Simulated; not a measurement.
# How long does r²SCAN take for C3H6ClGa?

C3H6ClGa (SMILES C=C[CH2][GaH][Cl]) has 11 atoms, and is taken here as neutral and with spin multiplicity 3, which need not be its ground state. A run at the r²SCAN-D4/def2-SVP level (122 basis functions) finished in 3.3 s, on 2 threads of an Intel Xeon Platinum 8488C (Sapphire Rapids).

Neighbour distances include: Ga–Cl 2.16 Å, Ga–C 1.97 Å, C–C 1.33 to 1.49 Å, Ga–H 1.56 Å. Single point, run with an electronic-structure code. Settings: def2-mTZVP (133 functions); unrestricted. LDA took 11 s on 4 threads of an Arm Neoverse V1. Result: energy −2497.27786 hartree.

Another geometry was used too. Neighbour distances include: Ga–Cl 2.09 Å, Ga–C 2.07 Å, C–C 1.33 to 1.48 Å, Ga–H 1.59 Å. Single point, computed with an electronic-structure code. Settings: def2-SVP (122 functions); unrestricted; no search from other starts. r²SCAN-D4 took 3.3 s on 2 threads of an Intel Xeon Platinum 8488C (Sapphire Rapids). Result: energy −2502.28295 hartree.

The r²SCAN-D4/def2-SVP run was launched with `dft run input.yaml --threads 2 --pin off --max-ram 4350MiB --events-out events.jsonl --progress --plain --runs-dir runs`.

Each time is the wall time of a single run on a shared host, where other jobs can slow it. The program was a development build of December 2026, and later builds may differ in speed. Unless noted, its times include a search for a lower state from other starts. The results hold for the settings shown, and need not be converged.
